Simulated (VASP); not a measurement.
# RuS at 3 levels of theory: results, times and hardware

The system is a crystal of composition RuS. A run at the r²SCAN+U level (2 atoms, 6×6×6 k mesh) needed 1.7 min in VASP, with 1 MPI rank on an Intel Xeon. Every run below took under five minutes.

Cell: 2 atoms, space group P-6m2, edges of 3.369, 3.369 and 3.288 Å, angles of 90°, 90° and 120°, 16.16 Å³ per atom. Single points with forces and stress, computed with VASP 6.6.1.

| Method | Basis | k mesh | Gap (eV) | Pressure (GPa) | Net moment (μB) | Wall time | Hardware | Notes |
| --- | --- | --- | --- | --- | --- | --- | --- | --- |
| LDA+U | PAW (Ru_pv, S), 500 eV | 6×6×6 | none | −12.8 | 2.34 | 52 s | 1 MPI rank, Intel Xeon (Emerald Rapids) | U = 5 eV on Ru; spin-polarised; also populations |
| PBE | PAW (Ru_pv, S), 500 eV | 9×9×8 | none | −14.6 | – | 24 s | 1 MPI rank, AMD EPYC (Zen 5) | no spin polarisation |
| r²SCAN+U | PAW (Ru_pv, S), 550 eV | 6×6×6 | none | −8.5 | 2.13 | 1.7 min | 1 MPI rank, Intel Xeon | U = 1 eV on Ru; spin-polarised; also populations |

No ratio to PBE is drawn for r²SCAN+U, since the runs differ in hardware and settings. The time of r²SCAN+U includes a first step with PBE, which took 28 s.

Each step of the r²SCAN+U run was launched with `mpirun -np 1 vasp_std > vasp.out`.

Times are wall-clock times, each measured once on a host shared with other jobs, which makes it rough. Results belong to these settings; their convergence is not shown here.
